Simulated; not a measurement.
# CH6InNSi: results and run times by method

CH6InNSi (SMILES N=[C]([SiH3])[InH2]) has 10 atoms, and is taken here as neutral and with spin multiplicity 1. A run at the CCSD(T)/def2-TZVPP level (238 basis functions) took 34 s, on 4 threads of an AMD EPYC 9R45 (Zen 5). Every run below took under a minute.

Neighbour distances include: In–C 2.21 Å, Si–C 1.89 Å, C–N 1.27 Å, In–H 1.72 to 1.74 Å. Single points, computed with an electronic-structure code. Settings: core potential. Hardware for each run: 4 threads of an AMD EPYC 9R45 (Zen 5).

| Method | Basis | Energy (hartree) | Correlation energy (hartree) | HOMO–LUMO gap (eV) | Dipole (D) | Wall time | Notes |
| --- | --- | --- | --- | --- | --- | --- | --- |
| BLYP-D4 | def2-TZVPP (238 functions) | −575.99972 | – | 2.01 | – | 0.85 s |  |
| revPBE-D4 | def2-TZVPP (238 functions) | −576.05235 | – | 2.10 | – | 0.75 s |  |
| B97M-V | def2-TZVPP (238 functions) | −575.98913 | – | 2.37 | – | 2.5 s |  |
| r²SCAN-D4 | def2-TZVPP (238 functions) | −576.05377 | – | 2.40 | 1.38 | 1.5 s | also forces |
| HSE06-D4 | def2-TZVPP (238 functions) | −575.81794 | – | 3.21 | – | 1.1 s |  |
| LC-ωPBE | def2-TZVPP (238 functions) | −575.93827 | – | 8.47 | – | 1.0 s |  |
| PBE0-D4 | def2-TZVPP (238 functions) | −575.83182 | – | 3.96 | – | 1.1 s |  |
| B2PLYP | def2-TZVPP (238 functions) | −575.64763 | – | – | – | 1.9 s | 11 frozen orbitals |
| MP2 | def2-QZVPP (446 functions) | −574.94496 | −1.00266 | – | – | 7.5 s | 11 frozen orbitals |
| RPA@PBE | def2-TZVPP (238 functions) | −575.13876 | −1.27570 | – | – | 1.9 s | 11 frozen orbitals |
| CCSD(T) | def2-TZVPP (238 functions) | −574.77681 | −0.84932 | – | – | 34 s | 11 frozen orbitals |

At the same numerical settings on the same kind of machine, B2PLYP/def2-TZVPP took about 0.80 times as long as B97M-V/def2-TZVPP, RPA@PBE/def2-TZVPP about 0.80 times and CCSD(T)/def2-TZVPP about 14 times. A ratio under one can come from fewer iterations or a quieter host. No ratio to B97M-V/def2-TZVPP is drawn for MP2/def2-QZVPP, since the runs differ in settings.

The CCSD(T)/def2-TZVPP run was launched with `dft run in.yaml --threads 4 --pin off --events-out ev --progress --plain --max-ram 10444MiB`.

Times are wall-clock times, each measured once on a host shared with other jobs, which makes it rough. The program was a development build of December 2026, and later builds may differ in speed. Unless noted, its times include a search for a lower state from other starts. The results hold for the settings shown, and need not be converged.
